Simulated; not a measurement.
# What PBE0 and CCSD(T) cost for CH8Al2Si

CH8Al2Si has 12 atoms, and is taken here as neutral and with spin multiplicity 1. A run at the CCSD(T)/def2-SVP level (108 basis functions) finished in 3.9 s, on 2 threads of an Intel Xeon 6975P-C (Granite Rapids). Every run below took under ten seconds.

Neighbour distances include: Al–Si 2.43 Å, Al–Al 2.49 Å, Al–C 1.95 Å, Si–H 1.50 Å. Single points, run with an electronic-structure code. Hardware for each run: 2 threads of an Intel Xeon 6975P-C (Granite Rapids).
- PBE0 (def2-TZVPD, 238 functions; also forces): 6.6 s; energy −816.89832 hartree, HOMO–LUMO gap 5.40 eV, dipole 1.21 D
- MP2 (def2-TZVPP, 269 functions; 16 frozen orbitals): 4.8 s; energy −815.79919 hartree, correlation energy −0.48332 hartree
- CCSD(T) (def2-SVP, 108 functions; 16 frozen orbitals): 3.9 s; energy −815.47210 hartree, correlation energy −0.47071 hartree

No ratio to PBE0/def2-TZVPD is drawn for MP2/def2-TZVPP or CCSD(T)/def2-SVP, since the runs differ in settings.

The CCSD(T)/def2-SVP run was launched with `dft run input.yaml --threads 2 --pin off --max-ram 4350MiB --events-out events.jsonl --progress --plain --runs-dir runs`.

Times are wall-clock times, each measured once on a host shared with other jobs, which makes it rough. The program was a development build of December 2026, and later builds may differ in speed. Unless noted, its times include a search for a lower state from other starts. Results belong to these settings; their convergence is not shown here.
